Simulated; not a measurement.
# TaSn3: results and run times by method

The system is a crystal of composition TaSn3. A relaxation of cell and atoms at the r²SCAN level (4 atoms, 10×10×10 k mesh) needed 91 s, on 1 thread of an Intel Xeon Platinum 8259CL (Cascade Lake). Every run below took under five minutes.

Starting cell: 4 atoms, space group Pm-3m, edges of 4.510 Å, angles of 90°, 22.93 Å³ per atom. Relaxation of cell and atoms, run with an electronic-structure code. Settings: plane waves to 500 eV with PAW; a 10×10×10 k mesh; no spin polarisation. r²SCAN took 91 s on 1 thread of an Intel Xeon Platinum 8259CL (Cascade Lake). Result: relaxed volume 22.64 Å³/atom, no gap.

Starting cell: 4 atoms, space group Pm-3m, edges of 4.912 Å, angles of 90°, 29.63 Å³ per atom. Relaxation of cell and atoms, run with an electronic-structure code. Settings: plane waves to 420 eV with PAW; a 4×4×4 k mesh; no spin polarisation. PBE took 20 s on 1 thread of an Arm Neoverse V1. Result: relaxed volume 39.31 Å³/atom, no gap.

The r²SCAN run was launched with `dft run input.yaml --threads 1 --pin off --max-ram 2560MiB --backend cpu --events-out ev --progress --plain --runs-dir out`.

Each time is the wall time of a single run on a host shared with other jobs, which makes it rough. The times of the program are those of a development build of December 2026. Results belong to these settings; their convergence is not shown here.
